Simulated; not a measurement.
# Pd2S3: results and run times by method

Pd2S3 has 5 atoms, and is taken here as neutral and with spin multiplicity 1. A run at the CCSD(T)/def2-TZVP level (191 basis functions) needed 2.6 min, on 4 threads of an AMD EPYC 9B14, building on an earlier run. Every run below took under five minutes.

Neighbour distances: Pd–Pd 2.93 Å, Pd–S 2.25 to 2.28 Å, S–S 1.98 Å. Single points, computed with an electronic-structure code. Settings: no search from other starts. Each run used 4 threads of an AMD EPYC 9B14.

| Method | Basis | Energy (hartree) | Correlation energy (hartree) | HOMO–LUMO gap (eV) | Dipole (D) | Wall time | Notes |
| --- | --- | --- | --- | --- | --- | --- | --- |
| BLYP-D4 | def2-TZVP (191 functions) | −1450.50287 | – | 0.52 | – | 1.9 s | core potential; started from an earlier run |
| PBE-D4 | def2-TZVP (191 functions) | −1450.08784 | – | 0.50 | 1.66 | 2.1 s | core potential; started from an earlier run; also forces |
| r²SCAN-D4 | def2-TZVP (191 functions) | −1450.54055 | – | 0.67 | – | 4.1 s | core potential; started from an earlier run |
| HF | STO-3G (81 functions) | −10958.08130 | – | 6.16 | – | 1.1 s |  |
| PBE0-D4 | def2-TZVP (191 functions) | −1450.07786 | – | 2.30 | – | 3.0 s | core potential; started from an earlier run |
| r²SCANh-D4 | def2-TZVP (191 functions) | −1450.48205 | – | 1.36 | – | 5.0 s | core potential; started from an earlier run |
| ωB97M-V | def2-TZVP (191 functions) | −1450.27011 | – | 6.16 | – | 12 s | core potential; started from an earlier run |
| RPA@PBE | def2-TZVP (191 functions) | −1448.79506 | −2.22943 | – | – | 4.3 s | 15 frozen orbitals; core potential; started from an earlier run |
| CCSD(T) | def2-TZVP (191 functions) | −1448.29128 | −1.60768 | – | – | 2.6 min | 15 frozen orbitals; core potential; started from an earlier run |

No ratio to PBE-D4/def2-TZVP is drawn for the higher levels, since the runs differ in settings.

The CCSD(T)/def2-TZVP run was launched with `dft run in.yaml --threads 4 --pin off --events-out ev --progress --plain --max-ram 4787MiB`.

Each time is the wall time of a single run on a host shared with other jobs, which makes it rough. The times of the program are those of a development build of December 2026. The results hold for the settings shown, and need not be converged.
